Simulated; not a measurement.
# How long does r²SCAN take for Li2Si?

The system is a crystal of composition Li2Si. A relaxation of cell and atoms at the r²SCAN level (6 atoms, 4×4×4 k mesh) needed 2.2 min, on 1 thread of an Arm Neoverse V2. Every run below took under five minutes.

Starting cell: 6 atoms, space group Fd-3m, edges of 5.479 Å, angles of 60°, 19.39 Å³ per atom. Relaxations of cell and atoms, computed with an electronic-structure code. Settings: a 4×4×4 k mesh; no spin polarisation.
- PBE (plane waves to 420 eV with PAW): 18 s on 1 thread of an Intel Xeon 6975P-C (Granite Rapids); relaxed volume 66.68 Å³/atom, no gap
- r²SCAN (plane waves to 500 eV with PAW): 2.2 min on 1 thread of an Arm Neoverse V2; relaxed volume 67.15 Å³/atom, no gap

No cost ratio is given, since the runs differ in hardware and settings.

The r²SCAN run was launched with `dft run input.yaml --threads 1 --pin off --max-ram 3072MiB --backend cpu --events-out ev --progress --plain --runs-dir out`.

Times are wall-clock times, each measured once on a host shared with other jobs, which makes it rough. The times of the program are those of a development build of December 2026. The results hold for the settings shown, and need not be converged.
